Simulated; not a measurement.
C2FO2: results and run times by method

C2FO2 has 5 atoms, and is taken here with a charge of −1 and with spin multiplicity 1. A run at the CCSD(T)/def2-SVPD level (109 basis functions) needed 11 s, on 2 threads of an Arm Neoverse V1. Every run below took under a minute.

Neighbour distances: C–F 1.39 Å, C–O 1.22 to 1.77 Å, C–C 1.46 Å. Single points, computed with an electronic-structure code. Each one ran with 2 threads of an Arm Neoverse V1.

Method   Basis                        Energy (hartree)  Correlation energy (hartree)  HOMO–LUMO gap (eV)  Wall time  Notes
PBE0     def2-TZVPD (194 functions)   −326.25862        –                             5.37                3.9 s      also forces
MP2      def2-TZVPPD (194 functions)  −325.99223        −1.02776                      –                   3.3 s      5 frozen orbitals
CCSD(T)  def2-SVPD (109 functions)    −325.46727        −0.88163                      –                   11 s       5 frozen orbitals

No ratio to PBE0/def2-TZVPD is drawn for MP2/def2-TZVPPD or CCSD(T)/def2-SVPD, since the runs differ in settings.

Another geometry was used too. Neighbour distances: C–F 1.46 Å, C–O 1.21 to 1.56 Å, C–C 1.43 Å. Single point, computed with an electronic-structure code. Settings: def2-SVPD (109 functions); no search from other starts. r²SCAN-D4 took 1.6 s on 2 threads of an Arm Neoverse V1. Result: energy −326.07350 hartree.

The CCSD(T)/def2-SVPD run was launched with:
    dft run input.yaml --threads 2 --pin off --max-ram 4350MiB --events-out events.jsonl --progress --plain --runs-dir runs

Each time is the wall time of a single run on a host shared with other jobs, which makes it rough. The program was a development build of December 2026, and later builds may differ in speed. Unless noted, its times include a search for a lower state from other starts. Results belong to these settings; their convergence is not shown here.
